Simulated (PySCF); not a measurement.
# What CAM-B3LYP and PBE0 cost for C5H7FOSi

C5H7FOSi (SMILES C#C[SiH]1OCCC1F) has 15 atoms, and is taken here as neutral and with spin multiplicity 1. An NMR calculation at the PBE0/pcSseg-1 level (178 basis functions) needed 49 s in PySCF, on 1 thread of an Intel Xeon at 2.5 GHz. Every run below took under five minutes.

Neighbour distances include: Si–O 1.68 Å, Si–C 1.83 to 1.92 Å, C–F 1.39 Å, C–O 1.42 Å. TDDFT calculation with polarisability, computed with PySCF 2.14.0 (with in-house routines). Settings: def2-SVPD (226 functions); density fitting; continuum solvent, water. CAM-B3LYP (6 singlets) took 79 s on 1 thread of an Intel Xeon at 2.5 GHz. Result: lowest singlet excitation 5.84 eV, HOMO–LUMO gap 9.80 eV.

The geometry is the same as above. NMR calculation, computed with PySCF 2.14.0 (with in-house routines). Settings: pcSseg-1 (178 functions); density fitting; continuum solvent, water. PBE0 took 49 s on 1 thread of an Intel Xeon at 2.5 GHz. Result: mean C shielding 106.5 ppm, mean H shielding 27.59 ppm, HOMO–LUMO gap 7.34 eV.

Each time is the wall time of a single run on a shared host, where other jobs can slow it. The results hold for the settings shown, and need not be converged.
